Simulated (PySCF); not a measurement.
# Timings for C4H3N3S: OPBE and PBE0

C4H3N3S (SMILES CC#Cc1nnsn1) has 11 atoms, and is taken here as neutral and with spin multiplicity 1. An NMR calculation at the PBE0/pcSseg-1 level (158 basis functions) needed 13 s in PySCF, on 1 thread of an AMD EPYC 7B13 (Zen 3).

Neighbour distances include: N–S 1.61 to 1.66 Å, N–N 1.26 Å, C–N 1.33 to 1.35 Å, C–C 1.20 to 1.44 Å. NMR calculation, run with PySCF 2.14.0 (with in-house routines). Settings: pcSseg-1 (158 functions); density fitting; continuum solvent, benzene. PBE0 took 13 s on 1 thread of an AMD EPYC 7B13 (Zen 3). Result: mean C shielding 100.1 ppm, mean H shielding 29.11 ppm, HOMO–LUMO gap 5.34 eV.

Another geometry was used too. Neighbour distances include: N–S 1.64 to 1.68 Å, N–N 1.26 Å, C–N 1.31 to 1.38 Å, C–C 1.21 to 1.45 Å. NMR calculation, run with PySCF 2.14.0 (with in-house routines). Settings: pcSseg-1 (158 functions); density fitting; continuum solvent, cyclohexane. OPBE took 11 s on 1 thread of an AMD EPYC 7B13 (Zen 3). Result: mean C shielding 103.8 ppm, mean H shielding 29.00 ppm, HOMO–LUMO gap 3.49 eV.

Each time is the wall time of a single run on a host shared with other jobs, which makes it rough. Results belong to these settings; their convergence is not shown here.
